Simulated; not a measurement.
Timings for C2H12N2Si2W: PBE, PBE0 and more

C2H12N2Si2W has 19 atoms, and is taken here with a charge of +1 and with spin multiplicity 2. A run at the PBE0-D4/def2-TZVP level (310 basis functions) needed 35 s, on 4 threads of an Arm Neoverse V1.

Neighbour distances include: W–N 1.76 Å, W–C 2.12 Å, Si–C 1.88 Å, Si–H 1.49 to 1.50 Å. Single points, computed with an electronic-structure code. Settings: def2-TZVP (310 functions); unrestricted; no search from other starts; core potential. Each one ran with 4 threads of an Arm Neoverse V1.

Method      Energy (hartree)  Wall time  Notes
PBE-D4      −838.37041        11 s       started from an earlier run
PBE0-D4     −838.36426        35 s
r²SCANh-D4  −838.68531        47 s       started from an earlier run

No ratio to PBE-D4 is drawn for PBE0-D4 or r²SCANh-D4, because of different settings or a start from an earlier run.

The starting geometry is the same as above. Geometry optimisation, computed with an electronic-structure code. Settings: def2-SVP (184 functions); unrestricted; no search from other starts; core potential. r²SCAN-D4 took 99 s on 4 threads of an Arm Neoverse V1. Result: energy −838.30157 hartree.

The PBE0-D4/def2-TZVP run was launched with:
    dft run in.yaml --threads 4 --pin off --events-out ev --progress --plain --max-ram 4787MiB

Each time is the wall time of a single run on a shared host, where other jobs can slow it. The program was a development build of December 2026, and later builds may differ in speed. Results belong to these settings; their convergence is not shown here.
